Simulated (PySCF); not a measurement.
# Timings for C7H13Ga: PBE and PBE0

C7H13Ga (SMILES C=C[CH2][Ga]1[CH2]CC[CH2]1) has 21 atoms, and is taken here as neutral and with spin multiplicity 1. An NMR calculation at the PBE0/pcSseg-1 level (225 basis functions) took 88 s in PySCF, on 1 thread of an Arm Neoverse N1.

Neighbour distances: Ga–C 1.99 Å, C–C 1.34 to 1.54 Å, C–H 1.09 to 1.11 Å. NMR calculations, computed with PySCF 2.14.0 (with in-house routines). Settings: pcSseg-1 (225 functions); density fitting. Each run used 1 thread of an Arm Neoverse N1.

| Method | Mean C shielding (ppm) | Mean H shielding (ppm) | HOMO–LUMO gap (eV) | Wall time | Notes |
| --- | --- | --- | --- | --- | --- |
| PBE | 126.6 | 28.88 | 4.01 | 1.7 min |  |
| PBE0 | 132.3 | 29.05 | 5.89 | 88 s | also field gradients |

No ratio is drawn from the two times, since the runs differ in settings.

Times are wall-clock times, each measured once on a shared host, where other jobs can slow it. Results belong to these settings; their convergence is not shown here.
